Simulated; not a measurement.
# The cost of calculations on FeGa95N96

The system is a supercell of composition FeGa95N96 with a charge of −2 per cell. A run at the r²SCAN level (192 atoms, 1×1×1 shifted k mesh) took 53 s, on one NVIDIA GB300 GPU and 32 threads of an Arm Neoverse V2. Every run below took under five minutes.

Cell: 192 atoms, edges of 12.731, 16.538 and 10.371 Å, angles of 90°, 11.37 Å³ per atom. Single point with forces, populations and analysis of states, run with an electronic-structure code. Settings: plane waves to 500 eV with PAW; a 1×1×1 shifted k mesh; spin-polarised; symmetry off. r²SCAN took 53 s on one NVIDIA GB300 GPU and 32 threads of an Arm Neoverse V2. Result: gap 0.01 eV, largest force 0.520 eV/Å, net moment 3.69 μB.

The forces show that the atoms are well away from equilibrium.

Starting cell: 192 atoms, edges of 12.731, 16.538 and 10.371 Å, angles of 90°, 11.37 Å³ per atom. Its atoms' positions may differ from those above. Relaxation of the atoms, computed with an electronic-structure code. Further output: populations. Settings: plane waves to 420 eV with PAW; a 1×1×1 shifted k mesh; spin-polarised; symmetry off. PBEsol took 79 s on one NVIDIA GB300 GPU and 32 threads of an Arm Neoverse V2. Result: no gap, net moment 3.71 μB.

The r²SCAN run was launched with `dft run in.yaml --threads 32 --pin off --max-ram 171000MiB --runs-dir r --events-out ev --progress --plain --backend cuda --devices 0,`.

Each time is the wall time of a single run on a shared host, where other jobs can slow it. Other jobs may have used the GPU too. The program was a development build of December 2026, and later builds may differ in speed. With spin, its times can include a search for a lower state. Gaps lie between the cell's highest filled and lowest empty level on the k mesh. The 1×1×1 mesh is coarse, and a denser one would cost more. The results hold for the settings shown, and need not be converged.
